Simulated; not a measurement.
# What PBE and PBE0 cost for RuBr3

RuBr3 has 4 atoms, and is taken here with a charge of −1 and with spin multiplicity 1. A run at the PBE0-D4/def2-TZVPD level (211 basis functions) took 11 s, on 4 threads of an Arm Neoverse V1.

Neighbour distances: Ru–Br 2.35 Å. Single points, computed with an electronic-structure code. Settings: def2-TZVPD (211 functions); no search from other starts; core potential. Each run used 4 threads of an Arm Neoverse V1.
- PBE-D4 (started from an earlier run): 3.5 s; energy −7816.43067 hartree, HOMO–LUMO gap 0.10 eV
- r²SCAN-D4 (started from an earlier run): 7.5 s; energy −7817.54758 hartree, HOMO–LUMO gap 0.55 eV
- PBE0-D4: 11 s; energy −7816.64552 hartree, HOMO–LUMO gap 2.62 eV

No ratio to PBE-D4 is drawn for r²SCAN-D4 or PBE0-D4, because of different settings or a start from an earlier run. The highest filled level lies above zero in at least one run, where the extra charge is then held only by the finite basis.

The PBE0-D4 run was launched with `dft run in.yaml --threads 4 --pin off --events-out ev --progress --plain --max-ram 4787MiB`.

Times are wall-clock times, each measured once on a shared host, where other jobs can slow it. The program was a development build of December 2026, and later builds may differ in speed. The results hold for the settings shown, and need not be converged.
